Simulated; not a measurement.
The cost of calculations on ZrN2H6O2

ZrN2H6O2 (SMILES [NH2][Zr]([NH2])([OH])[OH]) has 11 atoms, and is taken here as neutral and with spin multiplicity 1. A run at the CCSD(T)/def2-TZVPP level (264 basis functions) took 6.6 min, on 4 threads of an Arm Neoverse V1.

Neighbour distances: Zr–O 1.94 Å, Zr–N 2.04 to 2.05 Å, O–H 0.95 Å, N–H 1.01 Å. Single points, computed with an electronic-structure code. Settings: core potential. Each run used 4 threads of an Arm Neoverse V1.

Method        Basis                       Energy (hartree)  Correlation energy (hartree)  HOMO–LUMO gap (eV)  Dipole (D)  Wall time  Notes
LDA           def2-TZVPP (264 functions)  −308.85433        –                             4.56                –           1.5 s
BLYP-D4       def2-TZVPP (264 functions)  −310.89092        –                             4.47                –           2.6 s
B97M-V        def2-TZVPP (264 functions)  −310.90046        –                             5.00                –           12 s
r²SCAN-D4     def2-TZVPP (264 functions)  −310.85060        –                             5.13                0.38        6.0 s      also forces
CAM-B3LYP-D4  def2-TZVPP (264 functions)  −310.83376        –                             8.63                –           4.0 s
HSE06-D4      def2-TZVPP (264 functions)  −310.64443        –                             5.90                –           3.8 s
PBE0-D4       def2-TZVPP (264 functions)  −310.65862        –                             6.63                –           3.4 s
B2PLYP        def2-TZVPP (264 functions)  −310.69354        –                             –                   –           7.0 s      4 frozen orbitals
MP2           def2-QZVPP (489 functions)  −310.40462        −1.39943                      –                   –           22 s       4 frozen orbitals
RPA@PBE       def2-TZVPP (264 functions)  −310.86014        −1.94901                      –                   –           8.0 s      4 frozen orbitals
CCSD(T)       def2-TZVPP (264 functions)  −310.32723        −1.33927                      –                   –           6.6 min    4 frozen orbitals

With matching settings and hardware, B2PLYP/def2-TZVPP took about 4.7 times as long as LDA/def2-TZVPP, RPA@PBE/def2-TZVPP about 5.3 times and CCSD(T)/def2-TZVPP about 270 times. No ratio to LDA/def2-TZVPP is drawn for r²SCAN-D4/def2-TZVPP or MP2/def2-QZVPP, since the runs differ in settings.

The CCSD(T)/def2-TZVPP run was launched with:
    dft run in.yaml --threads 4 --pin off --events-out ev --progress --plain --max-ram 10444MiB

Times are wall-clock times, each measured once on a shared host, where other jobs can slow it. The times of the program are those of a development build of December 2026. Unless noted, its times include a search for a lower state from other starts. The results hold for the settings shown, and need not be converged.
